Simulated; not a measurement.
The cost of calculations on SrIF

The system is a crystal of composition SrIF. A relaxation of cell and atoms at the r²SCAN+rVV10 level (6 atoms, 6×6×2 k mesh) finished in 2.2 min, on 2 threads of an Arm Neoverse V2. Every run below took under five minutes.

Starting cell: 6 atoms, space group Pmmn, edges of 4.362, 4.435 and 9.988 Å, angles of 90°, 32.20 Å³ per atom. Relaxation of cell and atoms, run with an electronic-structure code. Settings: plane waves to 500 eV with PAW; a 6×6×2 k mesh; no spin polarisation. r²SCAN+rVV10 took 2.2 min on 2 threads of an Arm Neoverse V2. Result: relaxed volume 32.17 Å³/atom, gap 3.16 eV.

Starting cell: 6 atoms, space group Pmmn, edges of 3.837, 4.420 and 9.681 Å, angles of 90°, 27.36 Å³ per atom. Relaxation of cell and atoms, computed with an electronic-structure code. Further output: fields on a grid. Settings: plane waves to 420 eV with PAW; a 6×6×2 k mesh; no spin polarisation. PBEsol took 93 s on 2 threads of an Arm Neoverse V2. Result: relaxed volume 32.20 Å³/atom, gap 2.77 eV.

The r²SCAN+rVV10 run was launched with:
    dft run input.yaml --threads 2 --pin off --max-ram 2211MiB --backend cpu --events-out ev --progress --plain --runs-dir out

Times are wall-clock times, each measured once on a shared host, where other jobs can slow it. The program was a development build of December 2026, and later builds may differ in speed. Gaps are read on the k mesh, which can miss the band edges. Results belong to these settings; their convergence is not shown here.
